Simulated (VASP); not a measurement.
# B: results and run times by method

The system is a crystal of composition B. A relaxation of cell and atoms at the r²SCAN level (4 atoms, 6×6×6 k mesh) finished in 5.6 min in VASP, with 1 MPI rank on an Intel Xeon.

Starting cell: 4 atoms, space group Cmce, edges of 3.209, 3.209 and 3.265 Å, angles of 90°, 90° and 118.9°, 7.36 Å³ per atom. Relaxations of cell and atoms, computed with VASP 6.6.1. Settings: a 6×6×6 k mesh; no spin polarisation.

| Method | Basis | Relaxed volume (Å³/atom) | Gap (eV) | Wall time | Hardware |
| --- | --- | --- | --- | --- | --- |
| PBE | PAW (B), 600 eV | 6.39 | none | 42 s | 1 MPI rank, Intel Xeon 6975P-C (Granite Rapids) |
| PBEsol | PAW (B), 600 eV | 6.32 | none | 88 s | 1 MPI rank, Intel Xeon Platinum 8375C (Ice Lake) |
| r²SCAN | PAW (B), 550 eV | 6.39 | none | 5.6 min | 1 MPI rank, Intel Xeon |

No ratio to PBE is drawn for r²SCAN, since the runs differ in hardware and settings. The time of r²SCAN includes a first relaxation with PBE, which took 44 s.

Each step of the r²SCAN run was launched with `mpirun -np 1 vasp_std > vasp.out`.

Times are wall-clock times, each measured once on a host shared with other jobs, which makes it rough. The results hold for the settings shown, and need not be converged.
